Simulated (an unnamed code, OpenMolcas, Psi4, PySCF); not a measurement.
CH7FSi2 at 21 levels of theory: results, times and hardware

CH7FSi2 (SMILES F[SiH2]C[SiH3]) has 11 atoms, and is taken here as neutral and with spin multiplicity 1. A run at the CCSD(T)/def2-TZVPP level (244 basis functions) took 63 s in the unnamed code, on 4 threads of an AMD EPYC 7B13 (Zen 3).

Neighbour distances: Si–F 1.60 Å, Si–C 1.85 to 1.88 Å, Si–H 1.48 to 1.49 Å, C–H 1.10 Å. Single points, run with the unnamed code. Hardware for each run: 4 threads of an AMD EPYC 7B13 (Zen 3).

Method      Basis                       Energy (hartree)  Correlation energy (hartree)  HOMO–LUMO gap (eV)  Dipole (D)  Wall time  Notes
BLYP-D4     def2-TZVPP (244 functions)  −721.26039        –                             6.88                –           1.7 s
revPBE-D4   def2-TZVPP (244 functions)  −721.14003        –                             6.93                –           1.6 s
B97M-V      def2-TZVPP (244 functions)  −721.11043        –                             7.44                –           6.0 s
r²SCAN-D4   def2-TZVPP (244 functions)  −721.17324        –                             7.54                1.16        3.4 s      also forces
HSE06-D4    def2-TZVPP (244 functions)  −720.88297        –                             8.26                –           2.4 s
PBE0-D4     def2-TZVPP (244 functions)  −720.90387        –                             9.04                –           2.1 s
r²SCAN0-D4  def2-TZVPP (244 functions)  −721.15223        –                             9.47                –           3.4 s
PBE-QIDH    def2-TZVPP (244 functions)  −720.71563        –                             –                   –           3.9 s      12 frozen orbitals
MP2         def2-QZVPP (464 functions)  −720.16794        −0.73504                      –                   –           14 s       12 frozen orbitals
RPA@PBE     def2-TZVPP (244 functions)  −720.52903        −1.17774                      –                   –           3.3 s      12 frozen orbitals
CCSD(T)     def2-TZVPP (244 functions)  −720.16131        −0.75375                      –                   –           63 s       12 frozen orbitals

With matching settings and hardware, PBE-QIDH/def2-TZVPP took about 2.4 times as long as BLYP-D4/def2-TZVPP, RPA@PBE/def2-TZVPP about 2.0 times and CCSD(T)/def2-TZVPP about 38 times. No ratio to BLYP-D4/def2-TZVPP is drawn for r²SCAN-D4/def2-TZVPP or MP2/def2-QZVPP, since the runs differ in settings.

Neighbour distances: Si–F 1.60 Å, Si–C 1.85 to 1.88 Å, Si–H 1.48 to 1.49 Å, C–H 1.10 Å. Single points, computed with Psi4 1.11. Settings: 6-31G* (78 functions).

Method   Energy (hartree)  Correlation energy (hartree)  HOMO–LUMO gap (eV)  Dipole (D)  Notes
PBE      −720.68441        –                             7.22                1.76
TPSS     −721.22545        –                             7.60                1.75
HF       −719.27556        –                             15.84               2.01
ωB97M-V  −721.05498        –                             13.36               1.82
B2PLYP   −720.75344        –                             –                   –           12 frozen orbitals; density fitting for correlation
MP2      −719.73412        −0.45856                      –                   –           12 frozen orbitals
MP3      −719.76715        −0.49159                      –                   –           12 frozen orbitals
CCSD     −719.78076        −0.50520                      –                   –           12 frozen orbitals

MP2 gives 91 % of the correlation energy of CCSD.

Another geometry was used too. Neighbour distances: Si–F 1.63 Å, Si–C 1.86 to 1.89 Å, Si–H 1.49 to 1.50 Å, C–H 1.10 to 1.11 Å. NMR calculations, run with PySCF 2.14.0 (with in-house routines). Settings: pcSseg-2 (256 functions); density fitting. Each run used 1 thread of an Arm Neoverse V2.

Method  Mean C shielding (ppm)  Mean H shielding (ppm)  HOMO–LUMO gap (eV)
PBE     184.3                   27.75                   6.86
B3LYP   184.3                   28.14                   8.57

Neighbour distances: Si–F 1.60 Å, Si–C 1.85 to 1.88 Å, Si–H 1.48 to 1.49 Å, C–H 1.10 Å. Single points, run with OpenMolcas 26.06. Settings: 6-31G* (78 functions). Hardware for each run: 1 thread of an AMD EPYC 7R43 (Zen 3).

Method   Energy (hartree)  Correlation energy (hartree)  HOMO–LUMO gap (eV)  Dipole (D)  Notes
PBE      −720.68441        –                             7.22                1.76        also forces
r²SCAN   −721.03368        –                             8.06                1.83        also forces
HF       −719.27556        –                             15.84               2.01        also forces
PBE0     −720.76420        –                             9.45                1.87        also forces
B2PLYP   −720.75337        –                             –                   –           12 frozen orbitals
MP2      −719.73412        −0.45856                      –                   –           12 frozen orbitals
CCSD(T)  −719.79221        −0.51665                      –                   –           12 frozen orbitals

MP2 gives 89 % of the correlation energy of CCSD(T).

The CCSD(T)/def2-TZVPP run was launched with:
    dft run in.yaml --threads 4 --pin off --events-out ev --progress --plain --max-ram 10444MiB

Times are wall-clock times, each measured once on a shared host, where other jobs can slow it. The unnamed code was a development build of December 2026, and later builds may differ in speed. Unless noted, its times include a search for a lower state from other starts. The results hold for the settings shown, and need not be converged.
